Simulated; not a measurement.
# Timings for Sn4F2: PBE, CCSD(T) and more

Sn4F2 has 6 atoms, and is taken here as neutral and with spin multiplicity 1. A run at the CCSD(T)/def2-SVP level (132 basis functions) took 57 s, on 4 threads of an Arm Neoverse V2, building on an earlier run. Every run below took under a minute.

Neighbour distances: Sn–Sn 2.87 to 3.10 Å, Sn–F 1.97 to 2.20 Å. Single points, run with an electronic-structure code. Settings: no search from other starts; core potential; started from an earlier run. Each one ran with 4 threads of an Arm Neoverse V2.

| Method | Basis | Energy (hartree) | Correlation energy (hartree) | HOMO–LUMO gap (eV) | Dipole (D) | Wall time | Notes |
| --- | --- | --- | --- | --- | --- | --- | --- |
| LDA | def2-TZVP (262 functions) | −1054.59110 | – | 1.00 | – | 2.3 s |  |
| PBE-D4 | def2-TZVP (262 functions) | −1056.99303 | – | 1.04 | 3.81 | 4.8 s | also forces |
| r²SCAN-D4 | def2-TZVP (262 functions) | −1057.40116 | – | 1.25 | – | 8.5 s |  |
| HF | def2-TZVP (262 functions) | −1052.49281 | – | 6.19 | – | 6.0 s |  |
| PBE0-D4 | def2-TZVP (262 functions) | −1056.99506 | – | 2.34 | – | 8.5 s |  |
| r²SCANh-D4 | def2-TZVP (262 functions) | −1057.33779 | – | 1.73 | – | 13 s |  |
| MP2 | def2-TZVP (262 functions) | −1054.25753 | −1.76470 | – | – | 11 s | 18 frozen orbitals |
| CCSD(T) | def2-SVP (132 functions) | −1053.03405 | −0.82398 | – | – | 57 s | 18 frozen orbitals |

No ratio to PBE-D4/def2-TZVP is drawn for the higher levels, since the runs differ in settings.

The CCSD(T)/def2-SVP run was launched with `dft run in.yaml --threads 4 --pin off --events-out ev --progress --plain --max-ram 4787MiB`.

Times are wall-clock times, each measured once on a host shared with other jobs, which makes it rough. The times of the program are those of a development build of December 2026. The results hold for the settings shown, and need not be converged.
